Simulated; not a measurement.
# How long does r²SCAN take for BSi2H5F2?

BSi2H5F2 (SMILES B[SiH](F)[SiH2]F) has 10 atoms, and is taken here as neutral and with spin multiplicity 1. A run at the r²SCAN-D4/def2-SVP level (103 basis functions) took 0.90 s, on 2 threads of an Intel Xeon 6975P-C (Granite Rapids). Every run below took under ten seconds.

Neighbour distances include: Si–Si 2.32 Å, Si–F 1.62 to 1.64 Å, B–Si 1.94 Å, Si–H 1.46 to 1.47 Å. Single points, computed with an electronic-structure code. Hardware for each run: 2 threads of an Intel Xeon 6975P-C (Granite Rapids).
- r²SCAN-D4 (def2-SVP, 103 functions; no search from other starts): 0.90 s; energy −806.05828 hartree, HOMO–LUMO gap 3.59 eV
- HF (STO-3G, 38 functions): 0.12 s; energy −794.57668 hartree

No cost ratio is given, since the runs differ in settings.

The r²SCAN-D4/def2-SVP run was launched with `dft run input.yaml --threads 2 --pin off --max-ram 4350MiB --events-out events.jsonl --progress --plain --runs-dir runs`.

Times are wall-clock times, each measured once on a host shared with other jobs, which makes it rough. The program was a development build of December 2026, and later builds may differ in speed. Unless noted, its times include a search for a lower state from other starts. Results belong to these settings; their convergence is not shown here.
